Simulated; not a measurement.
Timings for C2H6ClF3Si2: r²SCAN, CCSD(T) and more

C2H6ClF3Si2 (SMILES C[SiH]([SiH2]Cl)C(F)(F)F) has 14 atoms, and is taken here as neutral and with spin multiplicity 1. A run at the CCSD(T)/def2-SVP level (154 basis functions) took 76 s, on 4 threads of an Arm Neoverse N1.

Neighbour distances include: Si–Cl 2.10 Å, Si–Si 2.34 Å, Si–C 1.88 to 1.94 Å, C–F 1.35 Å. Single points, run with an electronic-structure code. Each run used 4 threads of an Arm Neoverse N1.

Method   Basis                       Energy (hartree)  Correlation energy (hartree)  Wall time  Notes
MP2      def2-TZVPP (365 functions)  −1416.68329       −1.50726                      19 s       20 frozen orbitals
CCSD(T)  def2-SVP (154 functions)    −1415.59073       −1.24464                      76 s       20 frozen orbitals

No ratio is drawn from the two times, since the runs differ in settings.

Another geometry was used too. Neighbour distances include: Si–Cl 2.01 Å, Si–Si 2.33 Å, Si–C 1.90 to 1.96 Å, C–F 1.35 Å. Single point, computed with an electronic-structure code. Settings: def2-SVP (154 functions); no search from other starts. r²SCAN-D4 took 3.9 s on 4 threads of an Arm Neoverse N1. Result: energy −1417.72789 hartree.

The CCSD(T)/def2-SVP run was launched with:
    dft run input.yaml --threads 4 --pin off --max-ram 7830MiB --events-out events.jsonl --progress --plain --runs-dir runs

Each time is the wall time of a single run on a shared host, where other jobs can slow it. The program was a development build of December 2026, and later builds may differ in speed. Unless noted, its times include a search for a lower state from other starts. The results hold for the settings shown, and need not be converged.
